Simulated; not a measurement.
# Sc2AlN2: results and run times by method

The system is a crystal of composition Sc2AlN2. A run at the r²SCAN level (5 atoms, 14×14×14 k mesh) finished in 44 s, on 1 thread of an Intel Xeon at 2.7 GHz.

Cell: 5 atoms, space group I4/mmm, edges of 6.503 Å, angles of 151.5°, 151.5° and 40.8°, 12.51 Å³ per atom. Single points with forces and stress, run with an electronic-structure code. Settings: a 14×14×14 k mesh; no spin polarisation. Hardware for each run: 1 thread of an Intel Xeon at 2.7 GHz.
- PBE (plane waves to 420 eV with PAW; also bands on a path, DOS, Bader charges, populations and fields on a grid): 94 s; no gap, pressure 0.0 GPa, largest force 0.001 eV/Å
- r²SCAN (plane waves to 500 eV with PAW): 44 s; no gap, pressure −1.9 GPa, largest force 0.104 eV/Å

No cost ratio is given, since the runs differ in settings.

The r²SCAN run was launched with `dft run input.yaml --threads 1 --pin off --max-ram 2560MiB --backend cpu --events-out ev --progress --plain --runs-dir out`.

Each time is the wall time of a single run on a host shared with other jobs, which makes it rough. The times of the program are those of a development build of December 2026. Results belong to these settings; their convergence is not shown here.
